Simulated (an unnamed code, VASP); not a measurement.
# The cost of calculations on InSnH5

The system is a crystal of composition InSnH5. A relaxation of cell and atoms at the r²SCAN+rVV10 level (7 atoms, 8×8×8 k mesh) took 68 min in VASP, with 1 MPI rank on an AMD EPYC (Zen 5).

Starting cell: 7 atoms, space group Immm, edges of 5.416 Å, angles of 139.5°, 107° and 86.9°, 13.56 Å³ per atom. Relaxation of cell and atoms, computed with VASP 6.6.1. Settings: plane waves to 550 eV with PAW (H, In_d, Sn_d); an 8×8×8 k mesh; no spin polarisation. r²SCAN+rVV10 took 68 min with 1 MPI rank on an AMD EPYC (Zen 5). Result: relaxed volume 13.57 Å³/atom, no gap.

The time of r²SCAN+rVV10 includes a first relaxation with PBE, which took 16 min.

Starting cell: 7 atoms, space group Immm, edges of 5.527 Å, angles of 139.3°, 106.4° and 87.7°, 14.51 Å³ per atom. Relaxation of cell and atoms, run with the unnamed code. Further output: fields on a grid. Settings: plane waves to 420 eV with PAW; a 6×6×6 k mesh; no spin polarisation; PBEsol. Result: relaxed volume 13.56 Å³/atom, no gap.

Each step of the r²SCAN+rVV10 run was launched with `mpirun -np 1 vasp_std > vasp.out`.

Each time is the wall time of a single run on a shared host, where other jobs can slow it. The results hold for the settings shown, and need not be converged.
